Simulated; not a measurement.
# The cost of calculations on C2H3SSi

C2H3SSi (SMILES [C-]#CS[SiH3]) has 7 atoms, and is taken here with a charge of −1 and with spin multiplicity 1. A run at the CCSD(T)/def2-TZVPPD level (224 basis functions) needed 71 s, on 2 threads of an Arm Neoverse V2.

Neighbour distances: Si–S 2.11 Å, C–S 1.70 Å, C–C 1.25 Å, Si–H 1.49 to 1.50 Å. Single points, computed with an electronic-structure code. Settings: def2-TZVPPD (224 functions). Each one ran with 2 threads of an Arm Neoverse V2.
- PBE-D4: 2.5 s; energy −765.28030 hartree
- r²SCAN-D4: 5.5 s; energy −765.59607 hartree
- B3LYP-D4: 3.5 s; energy −765.75162 hartree
- PBE0-D4: 3.9 s; energy −765.34043 hartree, HOMO–LUMO gap 4.38 eV
- ωB97M-V: 11 s; energy −765.62257 hartree
- CCSD(T) (12 frozen orbitals): 71 s; energy −764.60638 hartree, correlation energy −0.68287 hartree

At the same numerical settings on the same kind of machine, r²SCAN-D4 took about 2.2 times as long as PBE-D4, ωB97M-V about 4.4 times and CCSD(T) about 28 times.

The CCSD(T) run was launched with `dft run in.yaml --threads 2 --pin off --events-out ev --progress --plain --max-ram 4352MiB`.

Each time is the wall time of a single run on a host shared with other jobs, which makes it rough. The times of the program are those of a development build of December 2026. Unless noted, its times include a search for a lower state from other starts. Results belong to these settings; their convergence is not shown here.
